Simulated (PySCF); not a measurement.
# C5H10N2: results and run times by method

C5H10N2 (SMILES CC1=NNCC1C) has 17 atoms, and is taken here as neutral and with spin multiplicity 1. An NMR calculation at the PBE0/pcSseg-1 level (169 basis functions) needed 17 s in PySCF, on 1 thread of an Arm Neoverse V2. Every run below took under a minute.

Neighbour distances include: N–N 1.36 Å, C–N 1.27 to 1.47 Å, C–C 1.48 to 1.54 Å, N–H 1.01 Å. NMR calculations, computed with PySCF 2.14.0 (with in-house routines). Settings: density fitting. Hardware for each run: 1 thread of an Arm Neoverse V2.
- BLYP (Sadlej pVTZ, 258 functions): 44 s; mean C shielding 132.1 ppm, mean H shielding 29.56 ppm, HOMO–LUMO gap 3.87 eV
- KT3 (3-21G, 83 functions; also field gradients and a triplet excitation): 9.7 s; mean C shielding 157.6 ppm, mean H shielding 30.83 ppm, HOMO–LUMO gap 4.43 eV
- PBE0 (pcSseg-1, 169 functions; also field gradients): 17 s; mean C shielding 129.0 ppm, mean H shielding 29.36 ppm, HOMO–LUMO gap 6.43 eV

No ratio to BLYP is drawn for PBE0/pcSseg-1, since the runs differ in settings.

Each time is the wall time of a single run on a host shared with other jobs, which makes it rough. The results hold for the settings shown, and need not be converged.
